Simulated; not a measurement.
# Zn2Se at 3 levels of theory: results, times and hardware

Zn2Se has 3 atoms, and is taken here with a charge of −1 and with spin multiplicity 2. A run at the PBE0-D4/def2-TZVPD level (159 basis functions) took 3.4 s, on 4 threads of an Intel Xeon Platinum 8581C (Emerald Rapids), building on an earlier run.

Neighbour distances: Zn–Se 2.34 Å. Single points, run with an electronic-structure code. Settings: def2-TZVPD (159 functions); unrestricted; no search from other starts; started from an earlier run. Each run used 4 threads of an Intel Xeon Platinum 8581C (Emerald Rapids).

| Method | Energy (hartree) | Wall time |
| --- | --- | --- |
| PBE-D4 | −5959.55001 | 1.7 s |
| r²SCAN-D4 | −5960.39293 | 3.9 s |
| PBE0-D4 | −5959.65226 | 3.4 s |

No ratio to PBE-D4 is drawn for r²SCAN-D4 or PBE0-D4, because of a start from an earlier run. The highest filled level lies above zero in at least one run, where the extra charge is then held only by the finite basis.

The PBE0-D4 run was launched with `dft run in.yaml --threads 4 --pin off --events-out ev --progress --plain --max-ram 3916MiB`.

Times are wall-clock times, each measured once on a shared host, where other jobs can slow it. The times of the program are those of a development build of December 2026. Results belong to these settings; their convergence is not shown here.
